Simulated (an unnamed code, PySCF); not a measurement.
Timings for CH11NSi3: r²SCAN and more

CH11NSi3 (SMILES CN([SiH3])[SiH2][SiH3]) has 16 atoms, and is taken here as neutral and with spin multiplicity 1. An NMR calculation at the PBE0/pcSseg-1 level (161 basis functions) finished in PySCF.

Neighbour distances include: Si–Si 2.31 Å, Si–N 1.73 to 1.75 Å, C–N 1.45 Å, Si–H 1.46 to 1.47 Å. Single points, run with the unnamed code. Each one ran with 2 threads of an Intel Xeon at 2.7 GHz.

Method     Basis                     Energy (hartree)  HOMO–LUMO gap (eV)  Wall time  Notes
r²SCAN-D4  def2-SVP (137 functions)  −967.47587        4.94                3.3 s      no search from other starts
HF         STO-3G (48 functions)     −954.40573        –                   0.47 s

No ratio is drawn from the two times, since the runs differ in settings.

Neighbour distances include: Si–Si 2.31 Å, Si–N 1.73 to 1.75 Å, C–N 1.45 Å, Si–H 1.46 to 1.47 Å. NMR calculation with field gradients and fields on a grid, run with PySCF 2.14.0 (with in-house routines). Settings: pcSseg-1 (161 functions); density fitting; PBE0. Result: mean C shielding 148.6 ppm, mean H shielding 27.83 ppm, HOMO–LUMO gap 6.46 eV.

The r²SCAN-D4/def2-SVP run was launched with:
    dft run input.yaml --threads 2 --pin off --max-ram 5220MiB --events-out events.jsonl --progress --plain --runs-dir runs

Each time is the wall time of a single run on a host shared with other jobs, which makes it rough. The times of the unnamed code are those of a development build of December 2026. Unless noted, its times include a search for a lower state from other starts. The results hold for the settings shown, and need not be converged.
